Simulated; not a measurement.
# Timings for CH5FGeSe: BLYP and r²SCAN

CH5FGeSe has 9 atoms, and is taken here with a charge of −1 and with spin multiplicity 2. A run at the r²SCAN/def2-mTZVP level (125 basis functions) finished in 28 s, on 4 threads of an Arm Neoverse V1. Every run below took under a minute.

Neighbour distances include: Ge–Se 2.34 Å, Ge–F 1.75 Å, Ge–C 1.93 Å, Se–H 1.47 Å. Single point with forces, run with an electronic-structure code. Settings: def2-mTZVP (125 functions); unrestricted; density fitting. r²SCAN took 28 s on 4 threads of an Arm Neoverse V1. Result: energy −4619.48947 hartree.

Another geometry was used too. Neighbour distances include: Ge–Se 2.34 Å, Ge–F 1.69 Å, Ge–C 1.91 Å, Se–H 1.35 Å. No bond of normal length joins CH4FGeSe and H, which come within 1.45 Å. The geometry need not be a minimum. Single point, run with an electronic-structure code. Settings: def2-mTZVPP (140 functions); unrestricted. BLYP took 3.5 s on 4 threads of an Arm Neoverse V1. Result: energy −4619.55955 hartree.

The r²SCAN/def2-mTZVP run was launched with `dft run in.yaml --threads 4 --pin off --events-out ev --progress --plain --max-ram 10444MiB`.

Each time is the wall time of a single run on a shared host, where other jobs can slow it. The times of the program are those of a development build of December 2026. Unless noted, its times include a search for a lower state from other starts. The results hold for the settings shown, and need not be converged.
